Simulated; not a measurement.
# Timings for C3H6OZn: HF and r²SCAN

C3H6OZn has 11 atoms, and is taken here as neutral and with spin multiplicity 1. A run at the r²SCAN-D4/def2-SVP level (117 basis functions) needed 2.7 s, on 2 threads of an Arm Neoverse V1. Every run below took under ten seconds.

Neighbour distances include: Zn–O 2.33 Å, Zn–C 1.97 Å, C–O 1.41 Å, C–C 1.32 to 1.50 Å. Single points, computed with an electronic-structure code. Each one ran with 2 threads of an Arm Neoverse V1.

| Method | Basis | Energy (hartree) | Wall time | Notes |
| --- | --- | --- | --- | --- |
| r²SCAN-D4 | def2-SVP (117 functions) | −1971.97969 | 2.7 s | no search from other starts |
| HF | STO-3G (44 functions) | −1946.66987 | 1.0 s |  |

No cost ratio is given, since the runs differ in settings.

The r²SCAN-D4/def2-SVP run was launched with `dft run input.yaml --threads 2 --pin off --max-ram 4350MiB --events-out events.jsonl --progress --plain --runs-dir runs`.

Times are wall-clock times, each measured once on a host shared with other jobs, which makes it rough. The program was a development build of December 2026, and later builds may differ in speed. Unless noted, its times include a search for a lower state from other starts. The results hold for the settings shown, and need not be converged.
